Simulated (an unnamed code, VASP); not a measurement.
# How long does PBE0 take for LiTiS2?

The system is a crystal of composition LiTiS2. A run at the PBE0 level (4 atoms, 4×4×2 k mesh) needed 37 min in VASP, with 1 MPI rank on an AMD EPYC 7R13 (Zen 3).

Starting cell: 8 atoms, space group P-3m1, edges of 6.609, 3.392 and 6.609 Å, angles of 104.9°, 118.2° and 104.9°, 14.13 Å³ per atom. Relaxation of the atoms, computed with the unnamed code. Further output: DOS, Bader charges, populations and fields on a grid. Settings: plane waves to 500 eV with PAW; a 6×6×6 k mesh; spin-polarised; started from an earlier run; r²SCAN. Result: no gap, net moment 1.02 μB.

Another cell: 4 atoms, space group P-3m1, edges of 3.424, 3.424 and 5.725 Å, angles of 90°, 90° and 120°, 14.53 Å³ per atom. Single point with forces, stress and fields on a grid, run with VASP 6.6.1. Settings: plane waves to 650 eV with PAW (Li_sv, S, Ti_sv); a 4×4×2 k mesh; no spin polarisation. PBE0 took 37 min with 1 MPI rank on an AMD EPYC 7R13 (Zen 3). Result: no gap, pressure 3.9 GPa, largest force 0.204 eV/Å.

The time of PBE0 includes a first step with PBE, which took 48 s.

Each step of the PBE0 run was launched with `mpirun -np 1 vasp_std > vasp.out`.

Each time is the wall time of a single run on a shared host, where other jobs can slow it. The unnamed code was a development build of December 2026. The 4×4×2 mesh is coarse, and a denser one would cost more. The results hold for the settings shown, and need not be converged.
